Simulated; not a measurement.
# What HF and r²SCAN cost for B2SiHOF

B2SiHOF has 6 atoms, and is taken here as neutral and with spin multiplicity 1. A run at the r²SCAN-D4/def2-SVP level (79 basis functions) took 1.5 s, on 1 thread of an Intel Xeon 6975P-C (Granite Rapids). Every run below took under ten seconds.

Neighbour distances include: Si–F 1.66 Å, B–Si 1.91 Å, B–O 1.36 to 1.41 Å, B–B 1.55 Å. Single points, computed with an electronic-structure code. Each run used 1 thread of an Intel Xeon 6975P-C (Granite Rapids).

| Method | Basis | Energy (hartree) | HOMO–LUMO gap (eV) | Wall time | Notes |
| --- | --- | --- | --- | --- | --- |
| r²SCAN-D4 | def2-SVP (79 functions) | −514.44224 | 1.94 | 1.5 s | no search from other starts |
| HF | STO-3G (30 functions) | −506.78583 | – | 0.14 s |  |

No ratio is drawn from the two times, since the runs differ in settings.

The r²SCAN-D4/def2-SVP run was launched with `dft run input.yaml --threads 1 --pin off --max-ram 2610MiB --events-out events.jsonl --progress --plain --runs-dir runs`.

Each time is the wall time of a single run on a shared host, where other jobs can slow it. The times of the program are those of a development build of December 2026. Unless noted, its times include a search for a lower state from other starts. Results belong to these settings; their convergence is not shown here.
